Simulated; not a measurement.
# What PBEsol and r²SCAN cost for Mg2SbAs3

The system is a crystal of composition Mg2SbAs3. A relaxation of cell and atoms at the r²SCAN+rVV10 level (6 atoms, 6×8×2 k mesh) took 6.9 min, on 2 threads of an AMD EPYC 7R13 (Zen 3). Every run below took under ten minutes.

Starting cell: 6 atoms, space group Pmm2, edges of 3.896, 3.229 and 10.689 Å, angles of 90°, 22.41 Å³ per atom. Relaxation of cell and atoms, computed with an electronic-structure code. Settings: plane waves to 500 eV with PAW; a 6×8×2 k mesh; no spin polarisation. r²SCAN+rVV10 took 6.9 min on 2 threads of an AMD EPYC 7R13 (Zen 3). Result: relaxed volume 25.26 Å³/atom, no gap.

Starting cell: 6 atoms, edges of 4.503, 3.953 and 7.991 Å, angles of 90°, 90.1° and 90°, 23.71 Å³ per atom. Relaxation of cell and atoms, computed with an electronic-structure code. Settings: plane waves to 420 eV with PAW; a 6×6×4 k mesh; no spin polarisation. PBEsol took 7.1 min on 2 threads of an AMD EPYC 7R13 (Zen 3). Result: relaxed volume 22.41 Å³/atom, no gap.

The r²SCAN+rVV10 run was launched with `dft run input.yaml --threads 2 --pin off --max-ram 29491MiB --backend cpu --events-out ev --progress --plain --runs-dir out`.

Each time is the wall time of a single run on a host shared with other jobs, which makes it rough. The program was a development build of December 2026, and later builds may differ in speed. The results hold for the settings shown, and need not be converged.
